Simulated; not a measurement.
# How long does CCSD(T) take for CdNH3S?

CdNH3S has 6 atoms, and is taken here with a charge of +1 and with spin multiplicity 2. A run at the CCSD(T)/def2-TZVPP level (171 basis functions) finished in 3.3 min, on 4 threads of an Arm Neoverse V2. Every run below took under five minutes.

Neighbour distances: Cd–S 2.33 Å, Cd–N 2.01 Å, S–H 1.34 Å, N–H 1.01 Å. Single points, run with an electronic-structure code. Settings: unrestricted; core potential. Hardware for each run: 4 threads of an Arm Neoverse V2.

| Method | Basis | Energy (hartree) | Correlation energy (hartree) | Wall time | Notes |
| --- | --- | --- | --- | --- | --- |
| PBE-D4 | def2-TZVPP (171 functions) | −622.02985 | – | 4.3 s |  |
| r²SCAN-D4 | def2-TZVPP (171 functions) | −622.25799 | – | 12 s |  |
| B3LYP-D4 | def2-TZVPP (171 functions) | −622.33364 | – | 6.5 s |  |
| PBE0-D4 | def2-TZVPP (171 functions) | −622.04189 | – | 6.0 s |  |
| ωB97M-V | def2-TZVPP (171 functions) | −622.12968 | – | 33 s |  |
| B2PLYP | def2-TZVPP (171 functions) | −621.99044 | – | 13 s | 6 frozen orbitals |
| MP2 | def2-QZVPP (305 functions) | −621.55485 | −1.16605 | 29 s | 6 frozen orbitals |
| CCSD(T) | def2-TZVPP (171 functions) | −621.46267 | −1.09110 | 3.3 min | 6 frozen orbitals |

No ratio to PBE-D4/def2-TZVPP is drawn for the higher levels, because of different settings or searches for a lower state.

The CCSD(T)/def2-TZVPP run was launched with `dft run in.yaml --threads 4 --pin off --events-out ev --progress --plain --max-ram 10444MiB`.

Each time is the wall time of a single run on a host shared with other jobs, which makes it rough. The program was a development build of December 2026, and later builds may differ in speed. Unless noted, its times include a search for a lower state from other starts. The results hold for the settings shown, and need not be converged.
